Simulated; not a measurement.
# What PBE and CCSD(T) cost for ZrSiO4

ZrSiO4 has 6 atoms, and is taken here as neutral and with spin multiplicity 1. A run at the CCSD(T)/def2-TZVPP level (222 basis functions) took 3.8 min, on 4 threads of an Arm Neoverse V2, building on an earlier run. Every run below took under five minutes.

Neighbour distances: Zr–Si 2.71 Å, Zr–O 1.76 to 2.03 Å, Si–O 1.54 to 1.68 Å. Single points, run with an electronic-structure code. Settings: no search from other starts. Each run used 4 threads of an Arm Neoverse V2.

| Method | Basis | Energy (hartree) | Correlation energy (hartree) | HOMO–LUMO gap (eV) | Wall time | Notes |
| --- | --- | --- | --- | --- | --- | --- |
| PBE-D4 | def2-TZVP (201 functions) | −637.40657 | – | 2.62 | 2.2 s | core potential; started from an earlier run |
| r²SCAN-D4 | def2-TZVP (201 functions) | −637.68997 | – | 3.26 | 4.6 s | core potential; started from an earlier run |
| HF | STO-3G (56 functions) | −4084.32674 | – | 10.59 | 0.40 s |  |
| HSE06-D4 | def2-TZVP (201 functions) | −637.35022 | – | 3.94 | 3.1 s | core potential; started from an earlier run |
| PBE0-D4 | def2-TZVP (201 functions) | −637.36981 | – | 4.70 | 3.6 s | core potential; started from an earlier run |
| MP2 | def2-TZVP (201 functions) | −636.63941 | −1.38148 | – | 2.8 s | 9 frozen orbitals; core potential; started from an earlier run |
| RPA@PBE | def2-TZVP (201 functions) | −637.15613 | −2.00784 | – | 5.5 s | 9 frozen orbitals; core potential; started from an earlier run |
| CCSD(T) | def2-TZVPP (222 functions) | −636.71420 | −1.44906 | – | 3.8 min | 9 frozen orbitals; core potential; started from an earlier run |

No ratio to PBE-D4/def2-TZVP is drawn for the higher levels, because of different settings or a start from an earlier run.

The CCSD(T)/def2-TZVPP run was launched with `dft run in.yaml --threads 4 --pin off --events-out ev --progress --plain --max-ram 4787MiB`.

Times are wall-clock times, each measured once on a shared host, where other jobs can slow it. The program was a development build of December 2026, and later builds may differ in speed. The results hold for the settings shown, and need not be converged.
